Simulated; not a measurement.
# What r²SCAN and CCSD(T) cost for C6H3FSe

C6H3FSe (SMILES C#Cc1c[se]c(F)c1) has 11 atoms, and is taken here as neutral and with spin multiplicity 1. A run at the CCSD(T)/def2-SVP level (145 basis functions) took 1.7 min, on 2 threads of an Arm Neoverse V1. Every run below took under five minutes.

Neighbour distances: C–Se 1.86 to 1.88 Å, C–F 1.32 Å, C–C 1.22 to 1.44 Å, C–H 1.07 to 1.09 Å. Single points, run with an electronic-structure code. Each one ran with 2 threads of an Arm Neoverse V1.

| Method | Basis | Energy (hartree) | Correlation energy (hartree) | Wall time | Notes |
| --- | --- | --- | --- | --- | --- |
| MP2 | def2-TZVPP (307 functions) | −2729.69443 | −1.44322 | 24 s | 16 frozen orbitals |
| CCSD(T) | def2-SVP (145 functions) | −2728.82852 | −1.25718 | 1.7 min | 16 frozen orbitals |

No cost ratio is given, since the runs differ in settings.

Another geometry was used too. Neighbour distances: C–Se 1.86 to 1.87 Å, C–F 1.33 Å, C–C 1.20 to 1.43 Å, C–H 1.05 to 1.08 Å. Single point, run with an electronic-structure code. Settings: def2-SVP (145 functions); no search from other starts. r²SCAN-D4 took 4.8 s on 2 threads of an Arm Neoverse V1. Result: energy −2731.01531 hartree, HOMO–LUMO gap 4.02 eV.

The CCSD(T)/def2-SVP run was launched with `dft run input.yaml --threads 2 --pin off --max-ram 5220MiB --events-out events.jsonl --progress --plain --runs-dir runs`.

Each time is the wall time of a single run on a shared host, where other jobs can slow it. The program was a development build of December 2026, and later builds may differ in speed. Unless noted, its times include a search for a lower state from other starts. The results hold for the settings shown, and need not be converged.
